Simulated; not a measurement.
# What HF and r²SCAN cost for GaAlPH5

GaAlPH5 (SMILES [AlH3-][Ga+][PH2]) has 8 atoms, and is taken here as neutral and with spin multiplicity 1. A run at the r²SCAN-D4/def2-SVP level (93 basis functions) needed 1.4 s, on 2 threads of an Intel Xeon 6975P-C (Granite Rapids).

Neighbour distances: Ga–P 2.45 Å, Ga–Al 2.69 Å, P–H 1.41 Å, Al–H 1.58 Å. Single points, run with an electronic-structure code. Each one ran with 2 threads of an Intel Xeon 6975P-C (Granite Rapids).

| Method | Basis | Energy (hartree) | HOMO–LUMO gap (eV) | Wall time | Notes |
| --- | --- | --- | --- | --- | --- |
| r²SCAN-D4 | def2-SVP (93 functions) | −2511.11694 | 3.11 | 1.4 s | no search from other starts |
| HF | STO-3G (41 functions) | −2479.62686 | – | 0.69 s |  |

No ratio is drawn from the two times, since the runs differ in settings.

The r²SCAN-D4/def2-SVP run was launched with `dft run input.yaml --threads 2 --pin off --max-ram 4350MiB --events-out events.jsonl --progress --plain --runs-dir runs`.

Times are wall-clock times, each measured once on a shared host, where other jobs can slow it. The times of the program are those of a development build of December 2026. Unless noted, its times include a search for a lower state from other starts. Results belong to these settings; their convergence is not shown here.
